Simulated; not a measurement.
# How long does CCSD(T) take for C12H6N4S4?

C12H6N4S4 (SMILES c1csc(-c2cnc(-c3cnc(-c4cncs4)s3)s2)n1) has 26 atoms, and is taken here as neutral and with spin multiplicity 1. A run at the CCSD(T)/def2-SVP level (326 basis functions) took 55 s, on one NVIDIA H100 GPU and 2 threads of an AMD EPYC 7R13 (Zen 3), building on an earlier run. Every run below took under a minute.

Neighbour distances: C–S 1.73 to 1.77 Å, C–N 1.31 to 1.36 Å, C–C 1.38 to 1.45 Å, C–H 1.10 Å. Single points, run with an electronic-structure code. Settings: no search from other starts. Hardware for each run: one NVIDIA H100 GPU and 2 threads of an AMD EPYC 7R13 (Zen 3).

| Method | Basis | Energy (hartree) | Correlation energy (hartree) | HOMO–LUMO gap (eV) | Wall time | Notes |
| --- | --- | --- | --- | --- | --- | --- |
| PBE-D4 | def2-SVP (326 functions) | −2270.25245 | – | 2.00 | 10 s | started from an earlier run |
| r²SCAN-D4 | def2-TZVP (680 functions) | −2272.51032 | – | 2.09 | 9.0 s | density fitting; started from an earlier run |
| HF | STO-3G (122 functions) | −2239.99276 | – | 8.84 | 6.0 s |  |
| PBE0-D4 | def2-SVP (326 functions) | −2270.37500 | – | 3.40 | 9.0 s | started from an earlier run |
| ωB97M-V | def2-TZVP (680 functions) | −2272.66627 | – | 6.94 | 10 s | density fitting; started from an earlier run |
| RPA@PBE | def2-SVP (326 functions) | −2268.69483 | −4.13163 | – | 13 s | 36 frozen orbitals; started from an earlier run |
| CCSD(T) | def2-SVP (326 functions) | −2267.66103 | −2.92590 | – | 55 s | 36 frozen orbitals; started from an earlier run |

No ratio to PBE-D4/def2-SVP is drawn for the higher levels, because of different settings or a start from an earlier run.

The CCSD(T)/def2-SVP run was launched with `dft run in.yaml --threads 2 --pin off --events-out ev --progress --plain --max-ram 32768MiB --backend cuda --devices 0, --max-vram 18GiB`.

Times are wall-clock times, each measured once on a shared host, where other jobs can slow it. Other jobs may have used the GPU too. The times of the program are those of a development build of December 2026. Results belong to these settings; their convergence is not shown here.
